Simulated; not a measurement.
# What LDA and CCSD(T) cost for BP2H3

BP2H3 (SMILES B1PP1) has 6 atoms, and is taken here as neutral and with spin multiplicity 1. A run at the CCSD(T)/def2-TZVPP level (157 basis functions) finished in 13 s, on 2 threads of an Arm Neoverse V1. Every run below took under a minute.

Neighbour distances: P–P 2.25 Å, B–P 1.89 Å, P–H 1.43 Å, B–H 1.18 Å. Single points, computed with an electronic-structure code. Each run used 2 threads of an Arm Neoverse V1.

| Method | Basis | Energy (hartree) | Correlation energy (hartree) | HOMO–LUMO gap (eV) | Dipole (D) | Wall time | Notes |
| --- | --- | --- | --- | --- | --- | --- | --- |
| LDA | def2-TZVPP (157 functions) | −706.52804 | – | 2.88 | – | 0.90 s |  |
| BLYP-D4 | def2-TZVPP (157 functions) | −709.34103 | – | 3.00 | – | 1.5 s |  |
| B97M-V | def2-TZVPP (157 functions) | −709.19448 | – | 3.56 | – | 6.5 s |  |
| r²SCAN-D4 | def2-TZVPP (157 functions) | −709.28225 | – | 3.48 | 0.59 | 3.6 s | also forces |
| HF | aug-cc-pVDZ (104 functions) | −707.87145 | – | – | – | 0.50 s |  |
| CAM-B3LYP-D4 | def2-TZVPP (157 functions) | −709.34169 | – | 7.39 | – | 2.4 s |  |
| HSE06-D4 | def2-TZVPP (157 functions) | −709.04379 | – | 4.20 | – | 2.0 s |  |
| PBE0-D4 | def2-TZVPP (157 functions) | −709.05998 | – | 4.98 | – | 1.8 s |  |
| B2PLYP | def2-TZVPP (157 functions) | −709.07083 | – | – | – | 3.5 s | 11 frozen orbitals |
| MP2 | def2-QZVPP (287 functions) | −708.34302 | −0.42857 | – | – | 9.0 s | 11 frozen orbitals |
| RPA@PBE | def2-TZVPP (157 functions) | −708.57481 | −0.71961 | – | – | 2.5 s | 11 frozen orbitals |
| CCSD(T) | def2-TZVPP (157 functions) | −708.35702 | −0.46283 | – | – | 13 s | 11 frozen orbitals |

With matching settings and hardware, B2PLYP/def2-TZVPP took about 2.3 times as long as BLYP-D4/def2-TZVPP, RPA@PBE/def2-TZVPP about 1.7 times and CCSD(T)/def2-TZVPP about 8.3 times. No ratio to BLYP-D4/def2-TZVPP is drawn for r²SCAN-D4/def2-TZVPP or MP2/def2-QZVPP, since the runs differ in settings.

The CCSD(T)/def2-TZVPP run was launched with `dft run in.yaml --threads 2 --pin off --events-out ev --progress --plain --max-ram 4352MiB`.

Each time is the wall time of a single run on a host shared with other jobs, which makes it rough. The times of the program are those of a development build of December 2026. Unless noted, its times include a search for a lower state from other starts. The results hold for the settings shown, and need not be converged.
